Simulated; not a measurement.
# Timings for CH5GaInN: HF and r²SCAN

CH5GaInN has 9 atoms, and is taken here as neutral and with spin multiplicity 1. A run at the r²SCAN-D4/def2-SVP level (111 basis functions) took 1.7 s, on 2 threads of an Intel Xeon 6975P-C (Granite Rapids). Every run below took under ten seconds.

Neighbour distances: C–N 1.26 Å, N–H 1.02 Å, C–H 1.08 to 1.10 Å. No bond of normal length joins its 5 pieces, which come within 2.27 Å. Single points, computed with an electronic-structure code. Hardware for each run: 2 threads of an Intel Xeon 6975P-C (Granite Rapids).
- r²SCAN-D4 (def2-SVP, 111 functions; no search from other starts; core potential): 1.7 s; energy −2210.44463 hartree, HOMO–LUMO gap 2.61 eV
- HF (STO-3G, 60 functions): 3.6 s; energy −7677.43643 hartree

No ratio is drawn from the two times, since the runs differ in settings.

The r²SCAN-D4/def2-SVP run was launched with `dft run input.yaml --threads 2 --pin off --max-ram 4350MiB --events-out events.jsonl --progress --plain --runs-dir runs`.

Times are wall-clock times, each measured once on a host shared with other jobs, which makes it rough. The times of the program are those of a development build of December 2026. Unless noted, its times include a search for a lower state from other starts. Results belong to these settings; their convergence is not shown here.
